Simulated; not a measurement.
# C4H9Cl3GeO at 3 levels of theory: results, times and hardware

C4H9Cl3GeO has 18 atoms, and is taken here with a charge of −1 and with spin multiplicity 2. A run at the PBE0-D4/def2-TZVP level (368 basis functions) finished in 34 s, on 4 threads of an Arm Neoverse V2. Every run below took under a minute.

Neighbour distances include: Ge–Cl 2.13 to 2.15 Å, Ge–O 1.74 Å, C–O 1.46 Å, C–C 1.52 to 1.53 Å. Single points, run with an electronic-structure code. Settings: def2-TZVP (368 functions); unrestricted; no search from other starts. Each one ran with 4 threads of an Arm Neoverse V2.

| Method | Energy (hartree) | Wall time | Notes |
| --- | --- | --- | --- |
| LDA | −3681.35373 | 8.5 s | started from an earlier run |
| PBE-D4 | −3689.81695 | 17 s | started from an earlier run |
| PBE0-D4 | −3690.00167 | 34 s |  |

No ratio to PBE-D4 is drawn for PBE0-D4, since the runs differ in settings. The highest filled level lies above zero in at least one run, where the extra charge is then held only by the finite basis.

The PBE0-D4 run was launched with `dft run in.yaml --threads 4 --pin off --events-out ev --progress --plain --max-ram 6963MiB`.

Times are wall-clock times, each measured once on a host shared with other jobs, which makes it rough. The program was a development build of December 2026, and later builds may differ in speed. The results hold for the settings shown, and need not be converged.
